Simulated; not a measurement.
# How long does CCSD(T) take for TaH2O3F?

TaH2O3F has 7 atoms, and is taken here as neutral and with spin multiplicity 3, which need not be its ground state. A run at the CCSD(T)/def2-SVP level (98 basis functions) needed 63 s, on 2 threads of an Arm Neoverse V2.

Neighbour distances: Ta–F 1.89 Å, Ta–O 1.89 to 1.94 Å, O–H 0.96 Å. Single points, computed with an electronic-structure code. Settings: unrestricted; core potential. Hardware for each run: 2 threads of an Arm Neoverse V2.
- MP2 (def2-TZVPP, 208 functions; 4 frozen orbitals): 19 s; energy −383.19459 hartree, correlation energy −1.29263 hartree
- CCSD(T) (def2-SVP, 98 functions; 4 frozen orbitals): 63 s; energy −382.46743 hartree, correlation energy −1.00456 hartree

No ratio is drawn from the two times, since the runs differ in settings.

Another geometry was used too. Neighbour distances: Ta–F 1.89 Å, Ta–O 1.72 to 1.90 Å, O–H 0.96 Å. Single point, run with an electronic-structure code. Settings: def2-TZVPD (221 functions); unrestricted; core potential. PBE0 took 44 s on 2 threads of an Arm Neoverse V2. Result: energy −383.58120 hartree.

The CCSD(T)/def2-SVP run was launched with `dft run input.yaml --threads 2 --pin off --max-ram 5220MiB --events-out events.jsonl --progress --plain --runs-dir runs`.

Times are wall-clock times, each measured once on a shared host, where other jobs can slow it. The times of the program are those of a development build of December 2026. Unless noted, its times include a search for a lower state from other starts. Results belong to these settings; their convergence is not shown here.
